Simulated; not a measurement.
# InSi2HF2: results and run times by method

InSi2HF2 has 6 atoms, and is taken here as neutral and with spin multiplicity 3, which need not be its ground state. A run at the r²SCAN-D4/def2-SVP level (95 basis functions) finished in 3.6 s, on 1 thread of an Intel Xeon 6975P-C (Granite Rapids). Every run below took under ten seconds.

Neighbour distances include: In–Si 3.04 Å, In–F 2.11 Å, Si–Si 2.23 Å, Si–F 1.65 Å. Single points, run with an electronic-structure code. Settings: unrestricted. Hardware for each run: 1 thread of an Intel Xeon 6975P-C (Granite Rapids).
- r²SCAN-D4 (def2-SVP, 95 functions; no search from other starts; core potential): 3.6 s; energy −968.99777 hartree
- HF (STO-3G, 56 functions): 5.1 s; energy −6450.56577 hartree

No cost ratio is given, since the runs differ in settings.

The r²SCAN-D4/def2-SVP run was launched with `dft run input.yaml --threads 1 --pin off --max-ram 2610MiB --events-out events.jsonl --progress --plain --runs-dir runs`.

Times are wall-clock times, each measured once on a shared host, where other jobs can slow it. The times of the program are those of a development build of December 2026. Unless noted, its times include a search for a lower state from other starts. The results hold for the settings shown, and need not be converged.
